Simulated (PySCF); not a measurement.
How long does B3LYP take for C5H9BF2?

C5H9BF2 (SMILES BC=CC(C)C(F)F) has 17 atoms, and is taken here as neutral and with spin multiplicity 1. A TDDFT calculation at the B3LYP/def2-SVPD level (238 basis functions) took 1.7 min in PySCF, on 1 thread of an Arm Neoverse N1. Every run below took under five minutes.

Neighbour distances include: C–F 1.35 to 1.36 Å, C–C 1.34 to 1.53 Å, B–C 1.54 Å, C–H 1.08 to 1.10 Å. TDDFT calculation with polarisability and fields on a grid, run with PySCF 2.14.0 (with in-house routines). Settings: def2-SVPD (238 functions); density fitting. B3LYP (8 singlets and 3 triplets) took 1.7 min on 1 thread of an Arm Neoverse N1. Result: lowest singlet excitation 5.31 eV, HOMO–LUMO gap 5.78 eV.

The geometry is the same as above. NMR calculation with field gradients and fields on a grid, run with PySCF 2.14.0 (with in-house routines). Settings: pcSseg-1 (181 functions); density fitting. PBE0 took 63 s on 1 thread of an Arm Neoverse N1. Result: mean C shielding 83.8 ppm, mean H shielding 27.12 ppm, HOMO–LUMO gap 6.19 eV.

Times are wall-clock times, each measured once on a host shared with other jobs, which makes it rough. Results belong to these settings; their convergence is not shown here.
